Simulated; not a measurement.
# How long does HSE06 take for ZrZn46O48?

The system is a supercell of composition ZrZn46O48. A run at the HSE06 level (95 atoms, 1×1×1 k mesh) took 13 s, on one NVIDIA H100 GPU and 4 threads of an AMD EPYC 7R13 (Zen 3). Every run below took under a minute.

Cell: 95 atoms, edges of 11.362, 11.362 and 10.588 Å, angles of 90°, 90° and 120°, 12.46 Å³ per atom. Single points with forces, computed with an electronic-structure code. Settings: no spin polarisation. Hardware for each run: one NVIDIA H100 GPU and 4 threads of an AMD EPYC 7R13 (Zen 3).

| Method | Basis | k mesh | Gap (eV) | Largest force (eV/Å) | Wall time |
| --- | --- | --- | --- | --- | --- |
| PBE | PAW (an earlier set), 420 eV | 1×1×1 shifted | 1.95 | 0.035 | 2.3 s |
| r²SCAN | PAW (an earlier set), 500 eV | 1×1×1 | 1.21 | 0.202 | 2.3 s |
| HSE06 | PAW (an earlier set), 420 eV | 1×1×1 | 2.42 | 0.310 | 13 s |

No ratio to PBE is drawn for r²SCAN or HSE06, since the runs differ in settings.

Each time is the wall time of a single run on a shared host, where other jobs can slow it. Other jobs may have used the GPU too. The times of the program are those of a development build of December 2026. Gaps lie between the cell's highest filled and lowest empty level on the k mesh. The results hold for the settings shown, and need not be converged.
